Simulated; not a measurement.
# The cost of calculations on CH5AlCl2Si

CH5AlCl2Si (SMILES [CH3][AlH-]([Cl])[SiH+]Cl) has 10 atoms, and is taken here as neutral and with spin multiplicity 1. A run at the r²SCAN-D4/def2-SVP level (111 basis functions) took 2.1 s, on 2 threads of an Arm Neoverse V2. Every run below took under ten seconds.

Neighbour distances include: Si–Cl 2.00 Å, Al–Cl 2.04 Å, Al–Si 2.50 Å, Al–C 2.00 Å. Single points, run with an electronic-structure code. Each run used 2 threads of an Arm Neoverse V2.

| Method | Basis | Energy (hartree) | Wall time | Notes |
| --- | --- | --- | --- | --- |
| r²SCAN-D4 | def2-SVP (111 functions) | −1492.87998 | 2.1 s | no search from other starts |
| HF | STO-3G (46 functions) | −1474.19855 | 0.18 s |  |

No cost ratio is given, since the runs differ in settings.

The r²SCAN-D4/def2-SVP run was launched with `dft run input.yaml --threads 2 --pin off --max-ram 4350MiB --events-out events.jsonl --progress --plain --runs-dir runs`.

Times are wall-clock times, each measured once on a shared host, where other jobs can slow it. The times of the program are those of a development build of December 2026. Unless noted, its times include a search for a lower state from other starts. The results hold for the settings shown, and need not be converged.
